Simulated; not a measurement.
# The cost of calculations on SnSiNH6F

SnSiNH6F (SMILES F[SiH2][NH][SnH3]) has 10 atoms, and is taken here as neutral and with spin multiplicity 1. A run at the r²SCAN-D4/def2-SVP level (102 basis functions) took 1.4 s, on 2 threads of an Intel Xeon Platinum 8375C (Ice Lake).

Neighbour distances include: Sn–N 2.00 Å, Si–F 1.61 Å, Si–N 1.72 Å, Sn–H 1.65 to 1.66 Å. Single points, computed with an electronic-structure code. Each run used 2 threads of an Intel Xeon Platinum 8375C (Ice Lake).
- r²SCAN-D4 (def2-SVP, 102 functions; no search from other starts; core potential): 1.4 s; energy −661.80232 hartree, HOMO–LUMO gap 5.83 eV
- HF (STO-3G, 52 functions): 0.46 s; energy −6404.22886 hartree

No cost ratio is given, since the runs differ in settings.

The r²SCAN-D4/def2-SVP run was launched with `dft run input.yaml --threads 2 --pin off --max-ram 4350MiB --events-out events.jsonl --progress --plain --runs-dir runs`.

Each time is the wall time of a single run on a host shared with other jobs, which makes it rough. The program was a development build of December 2026, and later builds may differ in speed. Unless noted, its times include a search for a lower state from other starts. The results hold for the settings shown, and need not be converged.
